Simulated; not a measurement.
# The cost of calculations on Si46C48Bi

The system is a supercell of composition Si46C48Bi with a charge of −1 per cell. A run at the HSE06 level (95 atoms, 1×1×1 shifted k mesh) needed 30 s, on one NVIDIA H100 GPU and 4 threads of an AMD EPYC 7R13 (Zen 3).

Cell: 95 atoms, edges of 9.234, 10.663 and 10.076 Å, angles of 90°, 10.44 Å³ per atom. Single point with forces, populations and analysis of states, computed with an electronic-structure code. Settings: plane waves to 420 eV with PAW; a 1×1×1 shifted k mesh; no spin polarisation; symmetry off. HSE06 took 30 s on one NVIDIA H100 GPU and 4 threads of an AMD EPYC 7R13 (Zen 3). Result: largest force 0.237 eV/Å.

At one k point in this cell, the results of HSE06 may be off.

Starting cell: 95 atoms, edges of 9.234, 10.663 and 10.076 Å, angles of 90°, 10.44 Å³ per atom. Its atoms' positions may differ from those above. Relaxation of the atoms, run with an electronic-structure code. Further output: populations. Settings: plane waves to 420 eV with PAW; a 1×1×1 shifted k mesh; spin-polarised; symmetry off. PBEsol took 2.1 min on 7 threads of an Arm Neoverse V2. Result: gap 0.17 eV, net moment 2.00 μB.

The HSE06 run was launched with `dft run in.yaml --threads 4 --pin off --max-ram 42750MiB --runs-dir r --events-out ev --progress --plain --backend cuda --devices 0, --max-vram 37GiB`.

Each time is the wall time of a single run on a host shared with other jobs, which makes it rough. Other jobs may have used the GPU too. The program was a development build of December 2026, and later builds may differ in speed. With spin, its times can include a search for a lower state. Gaps lie between the cell's highest filled and lowest empty level on the k mesh. The results hold for the settings shown, and need not be converged.
